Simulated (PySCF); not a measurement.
# How long does PBE0 take for CHCl3?

CHCl3 (SMILES Cl[CH]Cl.[Cl-]) has 5 atoms, and is taken here with a charge of −1 and with spin multiplicity 2. A run at the PBE0-D3(BJ)/ma-def2-TZVP level (164 basis functions) finished in 5.0 s in PySCF, on 1 thread of an Intel Xeon Platinum 8581C (Emerald Rapids). Every run below took under ten seconds.

Neighbour distances: C–Cl 1.73 Å, C–H 1.13 Å. No bond of normal length joins CHCl2 and Cl, which come within 2.14 Å. Single points, computed with PySCF 2.14.0 (with in-house routines). Settings: ma-def2-TZVP (164 functions); unrestricted; density fitting. Hardware for each run: 1 thread of an Intel Xeon Platinum 8581C (Emerald Rapids).

| Method | Energy (hartree) | Wall time |
| --- | --- | --- |
| LDA | −1414.59146 | 5.2 s |
| HF | −1417.01595 | 2.0 s |
| CAM-B3LYP-D3(BJ) | −1419.41725 | 5.9 s |
| PBE0-D3(BJ) | −1418.89486 | 5.0 s |

On like hardware and at like settings, PBE0-D3(BJ) took about as long as LDA.

Times are wall-clock times, each measured once on a shared host, where other jobs can slow it. The results hold for the settings shown, and need not be converged.
